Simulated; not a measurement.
# C4H6F4: results and run times by method

C4H6F4 (SMILES FC(F)CCC(F)F) has 14 atoms, and is taken here as neutral and with spin multiplicity 1. A run at the CCSD(T)/def2-TZVPP level (332 basis functions) finished in 21 s, on one NVIDIA H100 GPU and 2 threads of an AMD EPYC 7R13 (Zen 3). Every run below took under a minute.

Neighbour distances: C–F 1.36 Å, C–C 1.50 to 1.52 Å, C–H 1.09 Å. Single points, run with an electronic-structure code. Each one ran with one NVIDIA H100 GPU and 2 threads of an AMD EPYC 7R13 (Zen 3).

| Method | Basis | Energy (hartree) | Correlation energy (hartree) | HOMO–LUMO gap (eV) | Dipole (D) | Wall time | Notes |
| --- | --- | --- | --- | --- | --- | --- | --- |
| LDA | def2-TZVPP (332 functions) | −551.68608 | – | 7.99 | – | 11 s |  |
| revPBE-D4 | def2-TZVPP (332 functions) | −555.50319 | – | 8.03 | – | 10 s |  |
| B97M-V | def2-TZVPP (332 functions) | −555.51929 | – | 8.74 | – | 3.6 s |  |
| r²SCAN-D4 | def2-TZVPP (332 functions) | −555.40712 | – | 9.13 | 2.60 | 9.0 s | also forces |
| BHLYP-D4 | def2-TZVPP (332 functions) | −555.42806 | – | 12.82 | – | 4.7 s |  |
| HSE06-D4 | def2-TZVPP (332 functions) | −555.07690 | – | 9.77 | – | 5.5 s |  |
| PBE0-D4 | def2-TZVPP (332 functions) | −555.10248 | – | 10.55 | – | 5.5 s |  |
| PBE-QIDH | def2-TZVPP (332 functions) | −555.02590 | – | – | – | 4.8 s | 8 frozen orbitals |
| MP2 | def2-QZVPP (636 functions) | −554.79738 | −1.80301 | – | – | 7.5 s | 8 frozen orbitals |
| RPA@PBE | def2-TZVPP (332 functions) | −555.44767 | −2.57240 | – | – | 10 s | 8 frozen orbitals |
| CCSD(T) | def2-TZVPP (332 functions) | −554.72490 | −1.75445 | – | – | 21 s | 8 frozen orbitals |

No ratio to LDA/def2-TZVPP is drawn for the higher levels, because of different settings or a GPU on a shared host.

The CCSD(T)/def2-TZVPP run was launched with `dft run in.yaml --threads 2 --pin off --events-out ev --progress --plain --max-ram 32768MiB --backend cuda --devices 0, --max-vram 18GiB`.

Times are wall-clock times, each measured once on a shared host, where other jobs can slow it. Other jobs may have used the GPU too. The program was a development build of December 2026, and later builds may differ in speed. Unless noted, its times include a search for a lower state from other starts. The results hold for the settings shown, and need not be converged.
